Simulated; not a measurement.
Timings for Pb2GeTeSe2: PBE, HSE06 and more

The system is a crystal of composition Pb2GeTeSe2. A run at the HSE06 level (6 atoms, 6×6×2 k mesh) finished in 3.8 min, on 4 threads of an Arm Neoverse V1.

Cell: 6 atoms, space group P3m1, edges of 4.276, 4.276 and 10.817 Å, angles of 90°, 90° and 120°, 28.54 Å³ per atom. Single points with forces, stress and bands on a path, run with an electronic-structure code. Settings: no spin polarisation.

Method  Basis        k mesh   Gap (eV)  Pressure (GPa)  Largest force (eV/Å)  Wall time  Hardware
PBE     PAW, 420 eV  12×12×4  0.58      1.9             0.162                 20 s       4 threads, Arm Neoverse V1
r²SCAN  PAW, 500 eV  12×12×4  0.79      1.0             0.037                 41 s       4 threads, Arm Neoverse V1
HSE06   PAW, 420 eV  6×6×2    0.93      0.7             0.030                 3.8 min    4 threads, Arm Neoverse V1
PBE0    PAW, 420 eV  6×6×2    1.49      0.7             0.053                 3.0 min    4 threads, Arm Neoverse V2

No ratio to PBE is drawn for r²SCAN, HSE06 or PBE0, since the runs differ in hardware or settings.

Starting cell: 6 atoms, space group P3m1, edges of 4.302, 4.302 and 10.771 Å, angles of 90°, 90° and 120°, 28.77 Å³ per atom. Relaxations of cell and atoms, run with an electronic-structure code. Settings: a 6×6×2 k mesh; no spin polarisation. Hardware for each run: 4 threads of an Arm Neoverse V2.

Method        Basis        Relaxed volume (Å³/atom)  Gap (eV)  Wall time
PBE-D4        PAW, 420 eV  28.58                     0.55      22 s
r²SCAN+rVV10  PAW, 500 eV  28.54                     0.76      62 s

No ratio is drawn from the two times, since the runs differ in settings.

The HSE06 run was launched with:
    dft run input.yaml --threads 4 --pin off --max-ram 4608MiB --backend cpu --events-out ev --progress --plain --runs-dir out

Each time is the wall time of a single run on a shared host, where other jobs can slow it. The times of the program are those of a development build of December 2026. Gaps are read on the k mesh, which can miss the band edges. The results hold for the settings shown, and need not be converged.
